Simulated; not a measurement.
# How long does HSE06 take for Hf15BSi16O63?

The system is a supercell of composition Hf15BSi16O63. A run at the HSE06 level (95 atoms, 1×1×1 k mesh) needed 56 s, on one NVIDIA H100 GPU and 4 threads of an AMD EPYC 7R13 (Zen 3), building on an earlier run. Every run below took under a minute.

Cell: 95 atoms, edges of 11.159 Å, angles of 106.9°, 106.9° and 114.8°, 11.19 Å³ per atom. Single points with forces, run with an electronic-structure code. Settings: spin-polarised; total moment held. Each run used one NVIDIA H100 GPU and 4 threads of an AMD EPYC 7R13 (Zen 3).
- PBE (plane waves to 420 eV with PAW (an earlier set); 2×2×2 shifted mesh; started from an earlier run; also populations, field gradients and analysis of states): 31 s; gap 1.61 eV, largest force 0.040 eV/Å, net moment 1.00 μB
- r²SCAN (plane waves to 500 eV with PAW (an earlier set); 1×1×1 mesh): 5.6 s; gap 2.29 eV, largest force 0.493 eV/Å, net moment 1.00 μB
- HSE06 (plane waves to 420 eV with PAW (an earlier set); 1×1×1 mesh; started from an earlier run; also populations, field gradients and analysis of states): 56 s; gap 2.95 eV, largest force 0.674 eV/Å, net moment 1.00 μB

No ratio to PBE is drawn for r²SCAN or HSE06, since the runs differ in settings.

Each time is the wall time of a single run on a shared host, where other jobs can slow it. Other jobs may have used the GPU too. The times of the program are those of a development build of December 2026. With spin, its times can include a search for a lower state. Gaps lie between the cell's highest filled and lowest empty level on the k mesh. The 1×1×1 mesh is coarse, and a denser one would cost more. The results hold for the settings shown, and need not be converged.
